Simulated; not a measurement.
# What r²SCAN and CCSD(T) cost for Si2SbH2

Si2SbH2 (SMILES [SiH]1[SiH]=[Sb]1) has 5 atoms, and is taken here as neutral and with spin multiplicity 2. A run at the CCSD(T)/def2-SVP level (72 basis functions) finished in 33 s, on 1 thread of an AMD EPYC (Zen 3). Every run below took under a minute.

Neighbour distances: Si–Sb 2.42 to 2.65 Å, Si–Si 2.22 Å, Si–H 1.50 to 1.51 Å. Single points, run with an electronic-structure code. Settings: unrestricted; core potential. Each one ran with 1 thread of an AMD EPYC (Zen 3).

| Method | Basis | Energy (hartree) | Correlation energy (hartree) | Dipole (D) | Wall time | Notes |
| --- | --- | --- | --- | --- | --- | --- |
| PBE0 | def2-TZVPD (160 functions) | −820.16373 | – | 0.86 | 37 s | also forces |
| MP2 | def2-TZVPP (162 functions) | −818.78569 | −0.53999 | – | 36 s | 14 frozen orbitals |
| CCSD(T) | def2-SVP (72 functions) | −818.36481 | −0.32868 | – | 33 s | 14 frozen orbitals |

No ratio to PBE0/def2-TZVPD is drawn for MP2/def2-TZVPP or CCSD(T)/def2-SVP, since the runs differ in settings. ⟨S²⟩ of the unrestricted determinant reaches 1.18, against 0.75 for a pure spin state.

Another geometry was used too. Neighbour distances: Si–Sb 2.47 to 2.87 Å, Si–Si 2.26 Å, Si–H 1.48 to 1.52 Å. Single point, computed with an electronic-structure code. Settings: def2-SVP (72 functions); unrestricted; no search from other starts; core potential. r²SCAN-D4 took 9.9 s on 1 thread of an AMD EPYC (Zen 3). Result: energy −820.22555 hartree.

The CCSD(T)/def2-SVP run was launched with `dft run input.yaml --threads 1 --pin off --max-ram 2610MiB --events-out events.jsonl --progress --plain --runs-dir runs`.

Each time is the wall time of a single run on a host shared with other jobs, which makes it rough. The program was a development build of December 2026, and later builds may differ in speed. Unless noted, its times include a search for a lower state from other starts. Results belong to these settings; their convergence is not shown here.
